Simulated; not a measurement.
# HgBr2: results and run times by method

HgBr2 has 3 atoms, and is taken here as neutral and with spin multiplicity 3, which need not be its ground state. A run at the RPA@PBE/def2-TZVP level (139 basis functions) finished in 22 s, on 4 threads of an Arm Neoverse V1, building on an earlier run.

Neighbour distances: Hg–Br 2.80 Å. Single points, computed with an electronic-structure code. Settings: def2-TZVP (139 functions); unrestricted; no search from other starts; core potential; started from an earlier run. Each one ran with 4 threads of an Arm Neoverse V1.

| Method | Energy (hartree) | Correlation energy (hartree) | Wall time | Notes |
| --- | --- | --- | --- | --- |
| PBE-D4 | −5301.05141 | – | 11 s |  |
| revPBE-D4 | −5301.43201 | – | 11 s |  |
| r²SCAN-D4 | −5301.81561 | – | 30 s |  |
| HSE06-D4 | −5301.18132 | – | 17 s |  |
| PBE0-D4 | −5301.17073 | – | 23 s |  |
| r²SCAN0-D4 | −5301.74064 | – | 49 s |  |
| PBE-QIDH | −5300.34937 | – | 16 s | 18 frozen orbitals |
| MP2 | −5298.30136 | −0.97693 | 5.5 s | 18 frozen orbitals |
| RPA@PBE | −5298.66047 | −1.42182 | 22 s | 18 frozen orbitals |

No ratio to PBE-D4 is drawn for the higher levels, because of a start from an earlier run.

The RPA@PBE run was launched with `dft run in.yaml --threads 4 --pin off --events-out ev --progress --plain --max-ram 3916MiB`.

Times are wall-clock times, each measured once on a shared host, where other jobs can slow it. The program was a development build of December 2026, and later builds may differ in speed. Results belong to these settings; their convergence is not shown here.
